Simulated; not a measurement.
# The cost of calculations on BSi7O16

The system is a supercell of composition BSi7O16 with a charge of −1 per cell. A run at the HSE06 level (24 atoms, 1×1×1 shifted k mesh) needed 5.0 s, on 8 threads of an Intel Xeon 6975P-C (Granite Rapids), building on an earlier run. Every run below took under ten seconds.

Cell: 24 atoms, edges of 8.726, 8.726 and 7.186 Å, angles of 65.7°, 65.7° and 48.6°, 15.27 Å³ per atom. Single points with forces, computed with an electronic-structure code. Settings: a 1×1×1 shifted k mesh; no spin polarisation. Hardware for each run: 8 threads of an Intel Xeon 6975P-C (Granite Rapids).

| Method | Basis | Gap (eV) | Largest force (eV/Å) | Wall time | Notes |
| --- | --- | --- | --- | --- | --- |
| PBE | PAW (an earlier set), 550 eV | 5.39 | 0.005 | 1.1 s |  |
| r²SCAN | PAW (an earlier set), 500 eV | 5.95 | 0.316 | 1.7 s |  |
| HSE06 | PAW (an earlier set), 420 eV | 7.14 | 0.342 | 5.0 s | started from an earlier run; also populations and analysis of states |

No ratio to PBE is drawn for r²SCAN or HSE06, since the runs differ in settings.

The HSE06 run was launched with `dft run input.yaml --threads 8 --pin off --max-ram 19783MiB --backend cpu --events-out ev --progress --plain --runs-dir out`.

Times are wall-clock times, each measured once on a host shared with other jobs, which makes it rough. The times of the program are those of a development build of December 2026. Gaps lie between the cell's highest filled and lowest empty level on the k mesh. The 1×1×1 mesh is coarse, and a denser one would cost more. Results belong to these settings; their convergence is not shown here.
